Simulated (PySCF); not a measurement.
Timings for C16H16Er: revPBE, TPSSh and more

C16H16Er has 33 atoms, and is taken here with a charge of −1 and with spin multiplicity 1. A run at the TPSSh level (337 basis functions) needed 82 s in PySCF, on 8 threads of an Arm Neoverse V1, building on an earlier run. Every run below took under five minutes.

Neighbour distances: Er–C 2.66 Å, C–C 1.42 Å, C–H 1.10 Å. Single points with forces, computed with PySCF 2.14.0. Settings: Er lcecp-1-SVP with ECP57, C def2-SVP, H def2-SVP (337 functions); density fitting; 11 f electrons in the core, outside the multiplicity; started from an earlier run. Hardware for each run: 8 threads of an Arm Neoverse V1.

Method  Energy (hartree)  HOMO–LUMO gap (eV)  Wall time
revPBE  −657.07491        2.56                38 s
HF      −652.54470        8.20                32 s
TPSSh   −657.28005        3.25                82 s
ωB97X   −657.03985        7.98                72 s

No ratio to revPBE is drawn for TPSSh or ωB97X, because of a start from an earlier run.

The TPSSh run was launched with:
    OMP_NUM_THREADS=8 python run.py

Each time is the wall time of a single run on a host shared with other jobs, which makes it rough. Results belong to these settings; their convergence is not shown here.
